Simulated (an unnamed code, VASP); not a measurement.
# What r²SCAN cost for Mg2SiSe4

The system is a crystal of composition Mg2SiSe4. A relaxation of cell and atoms at the r²SCAN+rVV10 level (7 atoms, 8×8×8 k mesh) took 2.0 min in the unnamed code, on 4 threads of an AMD EPYC 7R43 (Zen 3).

Starting cell: 7 atoms, space group R-3m, edges of 13.298 Å, angles of 15.9°, 22.03 Å³ per atom. Relaxation of cell and atoms, run with the unnamed code. Further output: fields on a grid. Settings: plane waves to 500 eV with PAW; an 8×8×8 k mesh; no spin polarisation. r²SCAN+rVV10 took 2.0 min on 4 threads of an AMD EPYC 7R43 (Zen 3). Result: relaxed volume 22.78 Å³/atom, no gap.

The cell is the same as at the start above. Single point with forces, stress and fields on a grid, computed with VASP 6.6.1. Settings: plane waves to 600 eV with PAW (Mg, Se, Si); a 6×6×6 k mesh; no spin polarisation; PBEsol. Result: no gap, pressure 0.1 GPa, largest force 0.022 eV/Å.

The r²SCAN+rVV10 run was launched with `dft run input.yaml --threads 4 --pin off --max-ram 4608MiB --backend cpu --events-out ev --progress --plain --runs-dir out`.

Each time is the wall time of a single run on a host shared with other jobs, which makes it rough. The unnamed code was a development build of December 2026, and later builds may differ in speed. Results belong to these settings; their convergence is not shown here.
